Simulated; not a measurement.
# How long does r²SCAN take for C4H5?

C4H5 (SMILES [CH2+]C1C=C1) has 9 atoms, and is taken here with a charge of +1 and with spin multiplicity 1. A run at the r²SCAN-D4/def2-SVP level (81 basis functions) needed 1.1 s, on 2 threads of an Intel Xeon at 2.7 GHz. Every run below took under ten seconds.

Neighbour distances: C–C 1.25 to 1.64 Å, C–H 1.06 to 1.08 Å. Single points, computed with an electronic-structure code. Hardware for each run: 2 threads of an Intel Xeon at 2.7 GHz.

| Method | Basis | Energy (hartree) | Wall time | Notes |
| --- | --- | --- | --- | --- |
| r²SCAN-D4 | def2-SVP (81 functions) | −154.79627 | 1.1 s | no search from other starts |
| HF | STO-3G (25 functions) | −152.13572 | 0.12 s |  |

No ratio is drawn from the two times, since the runs differ in settings.

The r²SCAN-D4/def2-SVP run was launched with `dft run input.yaml --threads 2 --pin off --max-ram 4350MiB --events-out events.jsonl --progress --plain --runs-dir runs`.

Each time is the wall time of a single run on a shared host, where other jobs can slow it. The program was a development build of December 2026, and later builds may differ in speed. Unless noted, its times include a search for a lower state from other starts. Results belong to these settings; their convergence is not shown here.
